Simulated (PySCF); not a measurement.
# The cost of calculations on BiH5O5

BiH5O5 has 11 atoms, and is taken here as neutral and with spin multiplicity 1. A run at the CAM-B3LYP level (121 basis functions) took 6.2 s in PySCF, on 2 threads of an AMD EPYC 9R45 (Zen 5), building on an earlier run. Every run below took under ten seconds.

Neighbour distances: Bi–O 2.08 to 2.14 Å, O–H 0.97 Å. Single points with forces, computed with PySCF 2.14.0. Settings: Bi def2-SVP with ECP60, O def2-SVP, H def2-SVP (121 functions); density fitting; started from an earlier run. Each run used 2 threads of an AMD EPYC 9R45 (Zen 5).

| Method | Energy (hartree) | HOMO–LUMO gap (eV) | Dipole (D) | Wall time |
| --- | --- | --- | --- | --- |
| TPSS | −593.36668 | 2.68 | 3.70 | 8.4 s |
| r²SCAN | −593.30403 | 2.92 | 3.85 | 8.4 s |
| CAM-B3LYP | −593.21584 | 7.19 | 3.95 | 6.2 s |
| TPSSh | −593.31046 | 3.66 | 3.78 | 8.4 s |

No ratio to TPSS is drawn for CAM-B3LYP or TPSSh, because of a start from an earlier run.

The CAM-B3LYP run was launched with `OMP_NUM_THREADS=2 python run.py`.

Each time is the wall time of a single run on a shared host, where other jobs can slow it. The results hold for the settings shown, and need not be converged.
